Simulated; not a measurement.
# The cost of calculations on Al2H3O

Al2H3O (SMILES [Al][O][AlH3-]) has 6 atoms, and is taken here with a charge of −1 and with spin multiplicity 1. A run at the CCSD(T)/def2-SVPD level (95 basis functions) finished in 4.2 s, on 1 thread of an Arm Neoverse V1.

Neighbour distances: Al–O 1.67 to 1.81 Å, Al–H 1.64 Å. Single points, run with an electronic-structure code. Each run used 1 thread of an Arm Neoverse V1.

| Method | Basis | Energy (hartree) | Correlation energy (hartree) | HOMO–LUMO gap (eV) | Wall time | Notes |
| --- | --- | --- | --- | --- | --- | --- |
| PBE0 | def2-TZVPD (153 functions) | −561.74571 | – | 5.00 | 5.1 s | also forces |
| MP2 | def2-TZVPPD (187 functions) | −561.02265 | −0.41320 | – | 4.2 s | 11 frozen orbitals |
| CCSD(T) | def2-SVPD (95 functions) | −560.74019 | −0.38940 | – | 4.2 s | 11 frozen orbitals |

No ratio to PBE0/def2-TZVPD is drawn for MP2/def2-TZVPPD or CCSD(T)/def2-SVPD, since the runs differ in settings.

Another geometry was used too. Neighbour distances: Al–O 1.65 to 1.76 Å, Al–H 1.62 Å. Single point, run with an electronic-structure code. Settings: def2-SVPD (95 functions); no search from other starts. r²SCAN-D4 took 2.2 s on 1 thread of an Arm Neoverse V1. Result: energy −561.71110 hartree.

The CCSD(T)/def2-SVPD run was launched with `dft run input.yaml --threads 1 --pin off --max-ram 2610MiB --events-out events.jsonl --progress --plain --runs-dir runs`.

Each time is the wall time of a single run on a host shared with other jobs, which makes it rough. The program was a development build of December 2026, and later builds may differ in speed. Unless noted, its times include a search for a lower state from other starts. The results hold for the settings shown, and need not be converged.
